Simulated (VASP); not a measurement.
# How long does r²SCAN take for LiBH16O10?

The system is a periodic cell of composition LiBH16O10. A run at the r²SCAN level (28 atoms, 4×4×4 k mesh) finished in 7.7 min in VASP, on one NVIDIA H100 GPU and 4 MPI ranks on an AMD EPYC 7R13 (Zen 3). Every run below took under ten minutes.

Cell: 28 atoms, space group P1, edges of 6.017, 6.499 and 6.636 Å, angles of 118.3°, 90.3° and 91°, 8.16 Å³ per atom. Single points with forces, stress and field gradients, run with VASP 6.6.1. Settings: a 4×4×4 k mesh; no spin polarisation.
- PBE (plane waves to 650 eV with PAW (B, H, Li_sv, O)): 3.9 min on one NVIDIA H100 GPU and 1 MPI rank on an AMD EPYC 7R13 (Zen 3); gap 5.09 eV, pressure −0.5 GPa, largest force 0.171 eV/Å
- r²SCAN (plane waves to 720 eV with PAW (B, H, Li_sv, O)): 7.7 min on one NVIDIA H100 GPU and 4 MPI ranks on an AMD EPYC 7R13 (Zen 3); gap 5.57 eV, pressure −3.6 GPa, largest force 0.518 eV/Å

No ratio is drawn from the two times, since the runs differ in hardware and settings. The time of r²SCAN includes a first step with PBE, which took 3.7 min. A busy host probably lengthened the run of r²SCAN.

Each step of the r²SCAN run was launched with `mpirun -np 4 vasp_std > vasp.out`.

Each time is the wall time of a single run on a host shared with other jobs, which makes it rough. Other jobs may have used the GPU too. Gaps are read on the k mesh, which can miss the band edges. Results belong to these settings; their convergence is not shown here.
